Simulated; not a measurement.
# The cost of calculations on CaI

The system is a crystal of composition CaI. A relaxation of cell and atoms at the r²SCAN level (2 atoms, 9×9×9 k mesh) needed 17 s, on 2 threads of an Arm Neoverse V1, building on an earlier run. Every run below took under a minute.

Starting cell: 2 atoms, space group Fm-3m, edges of 4.488 Å, angles of 60°, 31.97 Å³ per atom. Relaxation of cell and atoms, computed with an electronic-structure code. Further output: DOS, Bader charges, populations and fields on a grid. Settings: plane waves to 500 eV with PAW; a 9×9×9 k mesh; no spin polarisation; started from an earlier run. r²SCAN took 17 s on 2 threads of an Arm Neoverse V1. Result: relaxed volume 31.88 Å³/atom, no gap.

Starting cell: 2 atoms, space group Fm-3m, edges of 4.598 Å, angles of 60°, 34.37 Å³ per atom. Relaxation of cell and atoms, run with an electronic-structure code. Settings: plane waves to 420 eV with PAW; a 14×14×14 k mesh; no spin polarisation. PBE took 33 s on 1 thread of an Arm Neoverse V1. Result: relaxed volume 33.15 Å³/atom, no gap.

The r²SCAN run was launched with `dft run input.yaml --threads 2 --pin off --max-ram 2560MiB --backend cpu --events-out ev --progress --plain --runs-dir out`.

Times are wall-clock times, each measured once on a shared host, where other jobs can slow it. The program was a development build of December 2026, and later builds may differ in speed. The results hold for the settings shown, and need not be converged.
